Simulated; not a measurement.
# What r²SCAN and CCSD(T) cost for C4H6Al

C4H6Al has 11 atoms, and is taken here with a charge of +1 and with spin multiplicity 1. A run at the CCSD(T)/def2-SVP level (104 basis functions) took 19 s, on 2 threads of an AMD EPYC (Zen 3).

Neighbour distances: Al–C 1.93 to 2.04 Å, C–C 1.34 to 1.39 Å, Al–H 1.57 Å, C–H 1.09 to 1.10 Å. Single points, run with an electronic-structure code. Each one ran with 2 threads of an AMD EPYC (Zen 3).

| Method | Basis | Energy (hartree) | Correlation energy (hartree) | HOMO–LUMO gap (eV) | Wall time | Notes |
| --- | --- | --- | --- | --- | --- | --- |
| PBE0 | def2-TZVPD (245 functions) | −397.86719 | – | 5.83 | 23 s | also forces |
| MP2 | def2-TZVPP (250 functions) | −397.31470 | −0.67013 | – | 16 s | 9 frozen orbitals |
| CCSD(T) | def2-SVP (104 functions) | −397.01182 | −0.62484 | – | 19 s | 9 frozen orbitals |

No ratio to PBE0/def2-TZVPD is drawn for MP2/def2-TZVPP or CCSD(T)/def2-SVP, since the runs differ in settings.

Another geometry was used too. Neighbour distances: Al–C 1.95 to 2.06 Å, C–C 1.35 to 1.41 Å, Al–H 1.54 Å, C–H 1.07 to 1.10 Å. Single point, computed with an electronic-structure code. Settings: def2-SVP (104 functions); no search from other starts. r²SCAN-D4 took 3.3 s on 2 threads of an AMD EPYC (Zen 3). Result: energy −397.78159 hartree.

The CCSD(T)/def2-SVP run was launched with `dft run input.yaml --threads 2 --pin off --max-ram 4350MiB --events-out events.jsonl --progress --plain --runs-dir runs`.

Each time is the wall time of a single run on a host shared with other jobs, which makes it rough. The program was a development build of December 2026, and later builds may differ in speed. Unless noted, its times include a search for a lower state from other starts. The results hold for the settings shown, and need not be converged.
